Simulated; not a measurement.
# C2HGaSe: results and run times by method

C2HGaSe (SMILES [Ga][C][C][Se].[H]) has 5 atoms, and is taken here as neutral and with spin multiplicity 3, which need not be its ground state. A run at the r²SCAN-D4/def2-SVP level (97 basis functions) finished in 6.9 s, on 2 threads of an Intel Xeon at 2.5 GHz (Skylake/Cascade Lake). Every run below took under a minute.

Neighbour distances: C–Se 1.76 Å, Ga–C 2.12 Å, C–C 1.24 Å. No bond of normal length joins C2GaSe and H, which come within 2.23 Å. Single points, run with an electronic-structure code. Settings: unrestricted. Each one ran with 2 threads of an Intel Xeon at 2.5 GHz (Skylake/Cascade Lake).

| Method | Basis | Energy (hartree) | Wall time | Notes |
| --- | --- | --- | --- | --- |
| r²SCAN-D4 | def2-SVP (97 functions) | −4402.37538 | 6.9 s | no search from other starts |
| HF | STO-3G (47 functions) | −4349.73932 | 43 s |  |

No ratio is drawn from the two times, since the runs differ in settings. ⟨S²⟩ of the unrestricted determinant reaches 3.17, against 2.00 for a pure spin state.

The r²SCAN-D4/def2-SVP run was launched with `dft run input.yaml --threads 2 --pin off --max-ram 4350MiB --events-out events.jsonl --progress --plain --runs-dir runs`.

Each time is the wall time of a single run on a shared host, where other jobs can slow it. The times of the program are those of a development build of December 2026. Unless noted, its times include a search for a lower state from other starts. Results belong to these settings; their convergence is not shown here.
